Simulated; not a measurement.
# The cost of calculations on CuSe

The system is a crystal of composition CuSe. A run at the r²SCAN+U level (2 atoms, 6×6×6 k mesh) needed 12 s, on 2 threads of an Arm Neoverse V2.

Cell: 2 atoms, space group F-43m, edges of 4.187 Å, angles of 60°, 25.96 Å³ per atom. Single points with forces and stress, computed with an electronic-structure code. Settings: a 6×6×6 k mesh; spin-polarised.
- PBE+U (plane waves to 420 eV with PAW; U = 6 eV on Cu; also populations): 7.5 s on 2 threads of an Arm Neoverse N1; no gap, pressure −7.7 GPa, net moment 0.13 μB
- PBEsol+U (plane waves to 420 eV with PAW; U = 2 eV on Cu; total moment held): 2.6 s on 2 threads of an Arm Neoverse V2; no gap, pressure 1.7 GPa, net moment 3.00 μB
- r²SCAN+U (plane waves to 500 eV with PAW; U = 4 eV on Cu; also fields on a grid): 12 s on 2 threads of an Arm Neoverse V2; no gap, pressure −10.0 GPa, net moment 0.16 μB

No ratio to PBE+U is drawn for r²SCAN+U, since the runs differ in hardware and settings.

Starting cell: 2 atoms, space group F-43m, edges of 3.851 Å, angles of 60°, 20.19 Å³ per atom. Relaxation of cell and atoms, computed with an electronic-structure code. Settings: plane waves to 500 eV with PAW; a 14×14×14 k mesh; no spin polarisation. r²SCAN took 2.0 min on 1 thread of an AMD EPYC 7571. Result: relaxed volume 20.16 Å³/atom, no gap.

The r²SCAN+U run was launched with `dft run input.yaml --threads 2 --pin off --max-ram 5632MiB --backend cpu --events-out ev --progress --plain --runs-dir out`.

Times are wall-clock times, each measured once on a host shared with other jobs, which makes it rough. The program was a development build of December 2026, and later builds may differ in speed. With spin, its times can include a search for a lower state. Some runs may not have reached the lowest state. Results belong to these settings; their convergence is not shown here.
